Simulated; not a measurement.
# How long does r²SCAN take for CH6BNaOSi?

CH6BNaOSi has 11 atoms, and is taken here as neutral and with spin multiplicity 1. A run at the r²SCAN-D4/def2-SVP level (105 basis functions) took 3.3 s, on 2 threads of an Arm Neoverse V1. Every run below took under ten seconds.

Neighbour distances include: Si–O 1.51 Å, Si–C 1.86 Å, Na–O 2.14 Å, B–C 1.38 Å. No bond of normal length joins CH4BNaOSi, H and H, which come within 0.79 Å. Single points, run with an electronic-structure code. Each one ran with 2 threads of an Arm Neoverse V1.
- r²SCAN-D4 (def2-SVP, 105 functions; no search from other starts): 3.3 s; energy −593.05371 hartree
- HF (STO-3G, 39 functions): 0.16 s; energy −584.27924 hartree

No cost ratio is given, since the runs differ in settings.

The r²SCAN-D4/def2-SVP run was launched with `dft run input.yaml --threads 2 --pin off --max-ram 4350MiB --events-out events.jsonl --progress --plain --runs-dir runs`.

Each time is the wall time of a single run on a host shared with other jobs, which makes it rough. The program was a development build of December 2026, and later builds may differ in speed. Unless noted, its times include a search for a lower state from other starts. The results hold for the settings shown, and need not be converged.
